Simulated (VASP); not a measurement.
# The cost of calculations on RaCl2

The system is a crystal of composition RaCl2. A run at the HSE06 level (3 atoms, 4×4×4 k mesh) took 14 min in VASP, with 1 MPI rank on an AMD EPYC (Zen 5).

Cell: 3 atoms, space group Fm-3m, edges of 5.349 Å, angles of 60°, 36.07 Å³ per atom. Single points, computed with VASP 6.6.1. Settings: no spin polarisation.
- PBE (plane waves to 500 eV with PAW (Cl, Ra_sv); 8×8×8 mesh): 37 s with 1 MPI rank on an Intel Xeon; gap 5.12 eV, pressure 0.0 GPa
- PBEsol (plane waves to 500 eV with PAW (Cl, Ra_sv); 8×8×8 mesh): 40 s with 1 MPI rank on an Intel Xeon; gap 4.97 eV, pressure −1.7 GPa
- r²SCAN (plane waves to 550 eV with PAW (Cl, Ra_sv); 8×8×8 mesh): 3.3 min with 1 MPI rank on an AMD EPYC (Zen 5); gap 5.73 eV, pressure −0.4 GPa
- HSE06 (plane waves to 400 eV with PAW (Cl, Ra_sv); 4×4×4 mesh): 14 min with 1 MPI rank on an AMD EPYC (Zen 5); gap 6.38 eV, pressure −0.5 GPa

No ratio to PBE is drawn for r²SCAN or HSE06, since the runs differ in hardware and settings. The times of r²SCAN and HSE06 include a first step with PBE, which took 50 s and 13 s.

Each step of the HSE06 run was launched with `mpirun -np 1 vasp_std > vasp.out`.

Each time is the wall time of a single run on a shared host, where other jobs can slow it. Gaps are read on the k mesh, which can miss the band edges. The results hold for the settings shown, and need not be converged.
